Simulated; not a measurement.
# CHF2OS: results and run times by method

CHF2OS (SMILES O=C(F)[SH+]F) has 6 atoms, and is taken here with a charge of +1 and with spin multiplicity 1. A run at the r²SCAN-D4/def2-SVP level (79 basis functions) finished in 1.8 s, on 1 thread of an AMD EPYC 7R43 (Zen 3). Every run below took under ten seconds.

Neighbour distances include: S–F 1.59 Å, C–S 1.99 Å, C–F 1.29 Å, C–O 1.15 Å. Single points, run with an electronic-structure code. Each one ran with 1 thread of an AMD EPYC 7R43 (Zen 3).

| Method | Basis | Energy (hartree) | Wall time | Notes |
| --- | --- | --- | --- | --- |
| r²SCAN-D4 | def2-SVP (79 functions) | −710.87775 | 1.8 s | no search from other starts |
| HF | STO-3G (30 functions) | −700.75989 | 0.22 s |  |

No ratio is drawn from the two times, since the runs differ in settings.

The r²SCAN-D4/def2-SVP run was launched with `dft run input.yaml --threads 1 --pin off --max-ram 2610MiB --events-out events.jsonl --progress --plain --runs-dir runs`.

Each time is the wall time of a single run on a host shared with other jobs, which makes it rough. The program was a development build of December 2026, and later builds may differ in speed. Unless noted, its times include a search for a lower state from other starts. The results hold for the settings shown, and need not be converged.
